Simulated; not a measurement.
# Si8C8 at 3 levels of theory: results, times and hardware

The system is an interface cell of composition Si8C8. A run at the HSE06 level (16 atoms, 9×9×1 k mesh) took 41 s, on one NVIDIA H100 GPU and 2 threads of an AMD EPYC 7R13 (Zen 3). Every run below took under a minute.

Cell: 16 atoms, edges of 3.097, 3.097 and 20.242 Å, angles of 90°, 90° and 120°. Single points, computed with an electronic-structure code. Settings: plane waves to 420 eV with PAW (an earlier set); no spin polarisation. Hardware for each run: one NVIDIA H100 GPU and 2 threads of an AMD EPYC 7R13 (Zen 3).
- PBE-D3(BJ) (12×12×2 mesh; also forces): 5.1 s; gap 1.78 eV
- HSE06 (9×9×1 mesh): 41 s; gap 2.78 eV

No cost ratio is given, since the runs differ in settings.

Another structure of this composition, at the start: 16 atoms, edges of 3.078, 3.078 and 20.117 Å, angles of 90°, 90° and 120°. Relaxation of the atoms and part of the cell, run with an electronic-structure code. Settings: plane waves to 500 eV with PAW (an earlier set); a 12×12×2 k mesh; no spin polarisation. r²SCAN+rVV10 took 11 s on one NVIDIA H100 GPU and 2 threads of an AMD EPYC 7R13 (Zen 3). Result: gap 2.10 eV.

Times are wall-clock times, each measured once on a shared host, where other jobs can slow it. Other jobs may have used the GPU too. The times of the program are those of a development build of December 2026. Gaps lie between the cell's highest filled and lowest empty level on the k mesh. The results hold for the settings shown, and need not be converged.
